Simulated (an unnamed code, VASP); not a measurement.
# Au2AgCl3: results and run times by method

The system is a crystal of composition Au2AgCl3. A relaxation of cell and atoms at the r²SCAN+rVV10 level (6 atoms, 6×6×6 k mesh) needed 65 s in the unnamed code, on 2 threads of an AMD EPYC 7R13 (Zen 3).

Starting cell: 6 atoms, space group P6/mmm, edges of 6.844, 6.844 and 3.475 Å, angles of 90°, 90° and 120°, 23.49 Å³ per atom. Relaxation of cell and atoms, computed with the unnamed code. Settings: plane waves to 500 eV with PAW; a 6×6×6 k mesh; no spin polarisation. r²SCAN+rVV10 took 65 s on 2 threads of an AMD EPYC 7R13 (Zen 3). Result: relaxed volume 23.87 Å³/atom, no gap.

The cell is the same as at the start above. Single point with forces and stress, run with VASP 6.6.1. Settings: plane waves to 500 eV with PAW (Ag, Au, Cl); a 6×6×6 k mesh; no spin polarisation; PBEsol. Result: no gap, pressure −0.1 GPa.

The r²SCAN+rVV10 run was launched with `dft run input.yaml --threads 2 --pin off --max-ram 29491MiB --backend cpu --events-out ev --progress --plain --runs-dir out`.

Times are wall-clock times, each measured once on a host shared with other jobs, which makes it rough. The times of the unnamed code are those of a development build of December 2026. The results hold for the settings shown, and need not be converged.
